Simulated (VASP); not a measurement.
# The cost of calculations on Mg2Si

The system is a periodic cell of composition Mg2Si. A run at the HSE06 level (96 atoms, 1×1×1 k mesh) finished in 10 min in VASP, with 4 MPI ranks on an AMD EPYC 7R13 (Zen 3).

Cell: 96 atoms, space group Fm-3m, edges of 12.649 Å, angles of 90°, 21.08 Å³ per atom. Single points, run with VASP 6.6.1. Settings: no spin polarisation.
- PBEsol (plane waves to 600 eV with PAW (Mg, Si); 1×1×1 shifted mesh; symmetry off; also fields on a grid): 97 min with 1 MPI rank on a virtual AMD Turin; gap 0.57 eV, pressure 0.0 GPa
- HSE06 (plane waves to 520 eV with PAW (Mg, Si); 1×1×1 mesh; PRECFOCK = Fast): 10 min with 4 MPI ranks on an AMD EPYC 7R13 (Zen 3); pressure 0.1 GPa

No ratio is drawn from the two times, since the runs differ in hardware and settings. The time of HSE06 includes a first step with PBE, which took 2.1 min. A busy host probably lengthened the run of PBEsol.

Each step of the HSE06 run was launched with `mpirun -np 4 vasp_gam > vasp.out`.

Each time is the wall time of a single run on a host shared with other jobs, which makes it rough. Gaps are read on the k mesh, which can miss the band edges. Results belong to these settings; their convergence is not shown here.
